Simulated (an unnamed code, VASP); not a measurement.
# NaCl at 6 levels of theory: results, times and hardware

The system is a slab of composition NaCl. A run at the HSE06 level (2 atoms, 6×6×1 k mesh) needed 62 s in the unnamed code, on one NVIDIA H100 GPU and 2 threads of an AMD EPYC 7R13 (Zen 3).

Cell: 2 atoms, edges of 4.511, 4.511 and 24.600 Å, angles of 90°, 90° and 120°. Single points with forces, stress and bands on a path, computed with the unnamed code. Settings: a 6×6×1 k mesh; no spin polarisation.

| Method | Basis | Gap (eV) | Wall time | Hardware |
| --- | --- | --- | --- | --- |
| PBE | PAW, 420 eV | 5.08 | 3.0 s | 2 threads, Arm Neoverse V1 |
| r²SCAN | PAW, 500 eV | 5.92 | 6.7 s | 2 threads, AMD EPYC 7R13 (Zen 3) |
| HF | PAW, 420 eV | 11.51 | 50 s | 1 × NVIDIA H100 + 2 threads, AMD EPYC 7R13 (Zen 3) |
| HSE06 | PAW, 420 eV | 6.33 | 62 s | 1 × NVIDIA H100 + 2 threads, AMD EPYC 7R13 (Zen 3) |
| PBE0 | PAW, 420 eV | 7.05 | 62 s | 1 × NVIDIA H100 + 2 threads, AMD EPYC 7R13 (Zen 3) |

No ratio to PBE is drawn for r²SCAN, HSE06 or PBE0, since the runs differ in hardware or settings. From PBE to HSE06 the gap goes from 5.08 to 6.33 eV.

Another structure of this composition, at the start: 2 atoms, edges of 4.535, 4.535 and 24.600 Å, angles of 90°, 90° and 120°. Relaxations of the atoms and part of the cell, computed with the unnamed code. Settings: a 6×6×1 k mesh; no spin polarisation. Hardware for each run: one NVIDIA H100 GPU and 2 threads of an AMD EPYC 7R13 (Zen 3).

| Method | Basis | Gap (eV) | Wall time | Notes |
| --- | --- | --- | --- | --- |
| PBEsol | PAW, 420 eV | 5.16 | 30 s |  |
| r²SCAN | PAW, 500 eV | 5.92 | 27 s | also fields on a grid |

No cost ratio is given, since the runs differ in settings.

Cell: 2 atoms, edges of 4.511, 4.511 and 24.600 Å, angles of 90°, 90° and 120°. Single points with forces and stress, computed with VASP 6.6.1. Settings: a 6×6×1 k mesh; no spin polarisation.

| Method | Basis | Gap (eV) | Hardware |
| --- | --- | --- | --- |
| PBE | PAW (Cl, Na_pv), 400 eV | 5.08 | 1 MPI rank, Intel Xeon Platinum 8481C (Sapphire Rapids) |
| r²SCAN | PAW (Cl, Na_pv), 440 eV | 5.94 | 1 MPI rank, Intel Xeon Platinum 8481C (Sapphire Rapids) |
| HF | PAW (Cl, Na_pv), 400 eV | 11.38 | 1 MPI rank, AMD EPYC (Zen 5) |
| PBE0 | PAW (Cl, Na_pv), 400 eV | 7.04 | 1 MPI rank, AMD EPYC (Zen 5) |

From PBE to PBE0 the gap goes from 5.08 to 7.04 eV.

Each step of the PBE0 (VASP) run was launched with `mpirun -np 1 vasp_std > vasp.out`.

Times are wall-clock times, each measured once on a host shared with other jobs, which makes it rough. Other jobs may have used the GPU too. The unnamed code was a development build of December 2026, and later builds may differ in speed. Gaps lie between the cell's highest filled and lowest empty level on the k mesh. The results hold for the settings shown, and need not be converged.
